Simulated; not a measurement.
# How long does PBE0 take for CH3AlBrFTe?

CH3AlBrFTe (SMILES C[Te][Al]([F])[Br]) has 8 atoms, and is taken here as neutral and with spin multiplicity 3, which need not be its ground state. A run at the PBE0/def2-SVPD level (167 basis functions) needed 41 s, on 2 threads of an Arm Neoverse V1. Every run below took under a minute.

Neighbour distances include: Al–Te 2.49 Å, C–Te 2.17 Å, Al–Br 2.25 Å, Al–F 1.66 Å. Single point, run with an electronic-structure code. Settings: def2-SVPD (167 functions); unrestricted; core potential. PBE0 took 41 s on 2 threads of an Arm Neoverse V1. Result: energy −3223.37511 hartree.

Another geometry was used too. Neighbour distances include: Al–Te 2.51 Å, C–Te 2.18 Å, Al–Br 2.26 Å, Al–F 1.65 Å. Single point, computed with an electronic-structure code. Settings: def2-SVP (119 functions); unrestricted; no search from other starts; core potential. r²SCAN-D4 took 9.0 s on 2 threads of an Arm Neoverse V1. Result: energy −3223.90986 hartree.

The PBE0/def2-SVPD run was launched with `dft run input.yaml --threads 2 --pin off --max-ram 4350MiB --events-out events.jsonl --progress --plain --runs-dir runs`.

Each time is the wall time of a single run on a host shared with other jobs, which makes it rough. The program was a development build of December 2026, and later builds may differ in speed. Unless noted, its times include a search for a lower state from other starts. The results hold for the settings shown, and need not be converged.
